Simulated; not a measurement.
# Sc3Al at 3 levels of theory: results, times and hardware

The system is a crystal of composition Sc3Al. A relaxation of cell and atoms at the r²SCAN level (8 atoms, 6×6×8 k mesh) took 6.9 min, on 2 threads of an Intel Xeon at 2.5 GHz (Skylake/Cascade Lake). Every run below took under ten minutes.

Starting cell: 8 atoms, space group P6_3/mmc, edges of 6.312, 6.312 and 5.080 Å, angles of 90°, 90° and 120°, 21.91 Å³ per atom. Relaxations of cell and atoms, computed with an electronic-structure code. Further output: populations. Settings: a 6×6×8 k mesh; spin-polarised. Each one ran with 2 threads of an Intel Xeon at 2.5 GHz (Skylake/Cascade Lake).

| Method | Basis | Relaxed volume (Å³/atom) | Gap (eV) | Net moment (μB) | Wall time |
| --- | --- | --- | --- | --- | --- |
| LDA | PAW, 420 eV | 20.10 | none | 0.00 | 4.5 min |
| PBE | PAW, 420 eV | 21.78 | none | 1.65 | 3.6 min |
| r²SCAN | PAW, 500 eV | 21.81 | none | 3.23 | 6.9 min |

No ratio to PBE is drawn for r²SCAN, since the runs differ in settings.

The r²SCAN run was launched with `dft run input.yaml --threads 2 --pin off --max-ram 5120MiB --backend cpu --events-out ev --progress --plain --runs-dir out`.

Times are wall-clock times, each measured once on a shared host, where other jobs can slow it. The program was a development build of December 2026, and later builds may differ in speed. With spin, its times can include a search for a lower state. Some runs may not have reached the lowest state. The results hold for the settings shown, and need not be converged.
